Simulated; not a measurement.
# BSi128C128 at 2 levels of theory: results, times and hardware

The system is a supercell of composition BSi128C128 with a charge of +1 per cell. A run at the HSE06 level (257 atoms, 1×1×1 shifted k mesh) finished in 3.1 min, on one NVIDIA GB200 GPU and 8 threads of an Arm Neoverse V2.

Cell: 257 atoms, edges of 12.312, 10.663 and 20.152 Å, angles of 90°, 10.29 Å³ per atom. Single point with forces, populations and analysis of states, computed with an electronic-structure code. Settings: plane waves to 420 eV with PAW; a 1×1×1 shifted k mesh; no spin polarisation; symmetry off. HSE06 took 3.1 min on one NVIDIA GB200 GPU and 8 threads of an Arm Neoverse V2. Result: gap 1.86 eV, largest force 0.278 eV/Å.

Starting cell: 257 atoms, edges of 12.312, 10.663 and 20.152 Å, angles of 90°, 10.29 Å³ per atom. Its atoms' positions may differ from those above. Relaxation of the atoms, computed with an electronic-structure code. Further output: populations. Settings: plane waves to 420 eV with PAW; a 1×1×1 shifted k mesh; no spin polarisation; symmetry off. PBEsol took 25 s on one NVIDIA GB200 GPU and 8 threads of an Arm Neoverse V2. Result: gap 1.19 eV.

The HSE06 run was launched with `dft run in.yaml --threads 8 --pin off --max-ram 118750MiB --runs-dir r --events-out ev --progress --plain --backend cuda --devices 0, --max-vram 170GiB`.

Times are wall-clock times, each measured once on a shared host, where other jobs can slow it. Other jobs may have used the GPU too. The times of the program are those of a development build of December 2026. Gaps lie between the cell's highest filled and lowest empty level on the k mesh. The results hold for the settings shown, and need not be converged.
